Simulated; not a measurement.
# How long does r²SCAN take for K3ZrO3?

The system is a crystal of composition K3ZrO3. A run at the r²SCAN level (7 atoms, 10×10×10 k mesh) finished in 78 s, on 1 thread of an Intel Xeon 6975P-C (Granite Rapids). Every run below took under five minutes.

Cell: 7 atoms, space group Imm2, edges of 7.034 Å, angles of 145.3°, 66° and 125.8°, 22.65 Å³ per atom. Single points with forces and stress, computed with an electronic-structure code. Settings: a 10×10×10 k mesh; no spin polarisation. Each run used 1 thread of an Intel Xeon 6975P-C (Granite Rapids).

| Method | Basis | Gap (eV) | Pressure (GPa) | Largest force (eV/Å) | Wall time | Notes |
| --- | --- | --- | --- | --- | --- | --- |
| PBE | PAW, 420 eV | none | 0.0 | 0.003 | 3.3 min | also bands on a path, DOS, Bader charges, populations and fields on a grid |
| r²SCAN | PAW, 500 eV | none | −1.4 | 0.117 | 78 s |  |

No cost ratio is given, since the runs differ in settings.

The r²SCAN run was launched with `dft run input.yaml --threads 1 --pin off --max-ram 2560MiB --backend cpu --events-out ev --progress --plain --runs-dir out`.

Each time is the wall time of a single run on a host shared with other jobs, which makes it rough. The program was a development build of December 2026, and later builds may differ in speed. The results hold for the settings shown, and need not be converged.
